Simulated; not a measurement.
# The cost of calculations on C2SSi

C2SSi (SMILES [C]=C=[Si]=S) has 4 atoms, and is taken here as neutral and with spin multiplicity 1. A run at the CCSD(T)/def2-TZVPP level (146 basis functions) took 9.9 s, on 1 thread of an Arm Neoverse V1. Every run below took under a minute.

Neighbour distances: Si–S 1.92 Å, Si–C 1.68 Å, C–C 1.28 Å. Single points, computed with an electronic-structure code. Each one ran with 1 thread of an Arm Neoverse V1.
- PBE0 (def2-TZVPD, 163 functions; also forces): 5.7 s; energy −763.44213 hartree, HOMO–LUMO gap 5.17 eV, dipole 3.74 D
- CCSD(T) (def2-TZVPP, 146 functions; 12 frozen orbitals): 9.9 s; energy −762.71277 hartree, correlation energy −0.60263 hartree

No ratio is drawn from the two times, since the runs differ in settings.

Another geometry was used too. Neighbour distances: Si–S 1.98 Å, Si–C 1.78 Å, C–C 1.25 Å. Single point, run with an electronic-structure code. Settings: def2-SVP (64 functions); no search from other starts. r²SCAN-D4 took 1.6 s on 1 thread of an Arm Neoverse V1. Result: energy −763.37171 hartree.

The CCSD(T)/def2-TZVPP run was launched with `dft run input.yaml --threads 1 --pin off --max-ram 2610MiB --events-out events.jsonl --progress --plain --runs-dir runs`.

Each time is the wall time of a single run on a host shared with other jobs, which makes it rough. The program was a development build of December 2026, and later builds may differ in speed. Unless noted, its times include a search for a lower state from other starts. Results belong to these settings; their convergence is not shown here.
